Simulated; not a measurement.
C2H7ClF2MoO3: results and run times by method

C2H7ClF2MoO3 has 16 atoms, and is taken here with a charge of −1 and with spin multiplicity 2. A run at the PBE-QIDH/cc-pVTZ-DK level (419 basis functions) finished in 26 s, on one NVIDIA H100 GPU and 4 threads of an AMD EPYC 7R13 (Zen 3). Every run below took under a minute.

Neighbour distances include: Mo–Cl 2.34 Å, Mo–F 1.87 Å, Mo–O 1.81 to 1.89 Å, C–O 1.39 to 1.40 Å. Single points, computed with an electronic-structure code. Hardware for each run: one NVIDIA H100 GPU and 4 threads of an AMD EPYC 7R13 (Zen 3).

Method    Basis                       Energy (hartree)  Wall time  Notes
RPBE      def2-SVPD (272 functions)   −1033.93183       9.5 s      restricted open-shell; no search from other starts; core potential; also forces
PBE-QIDH  cc-pVTZ-DK (419 functions)  −5015.07952       26 s       26 frozen orbitals; unrestricted

No ratio is drawn from the two times, since the runs differ in settings.

The PBE-QIDH/cc-pVTZ-DK run was launched with:
    dft run in.yaml --threads 4 --pin off --events-out ev --progress --plain --max-ram 41984MiB --backend cuda --devices 0, --max-vram 37GiB

Times are wall-clock times, each measured once on a shared host, where other jobs can slow it. Other jobs may have used the GPU too. The program was a development build of December 2026, and later builds may differ in speed. Unless noted, its times include a search for a lower state from other starts. The results hold for the settings shown, and need not be converged.
